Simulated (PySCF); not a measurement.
# C8H10OS: results and run times by method

C8H10OS has 20 atoms, and is taken here as neutral and with spin multiplicity 1. A run at the ωB97X-D3(BJ)/ma-def2-SVP level (234 basis functions) took 27 s in PySCF, on 1 thread of an Intel Xeon Platinum 8488C (Sapphire Rapids).

Neighbour distances: C–S 1.71 to 1.79 Å, C–O 1.32 to 1.42 Å, C–C 1.37 to 1.44 Å, C–H 1.09 to 1.10 Å. Single points, run with PySCF 2.14.0 (with in-house routines). Settings: density fitting. Each one ran with 1 thread of an Intel Xeon Platinum 8488C (Sapphire Rapids).

| Method | Basis | Energy (hartree) | HOMO–LUMO gap (eV) | Dipole (D) | Wall time |
| --- | --- | --- | --- | --- | --- |
| BP86-D3(BJ) | 6-31G (114 functions) | −784.18250 | 3.64 | 3.30 | 25 s |
| ωB97X-D3(BJ) | ma-def2-SVP (234 functions) | −784.05625 | 9.14 | 3.19 | 27 s |

No ratio is drawn from the two times, since the runs differ in settings.

Times are wall-clock times, each measured once on a shared host, where other jobs can slow it. The results hold for the settings shown, and need not be converged.
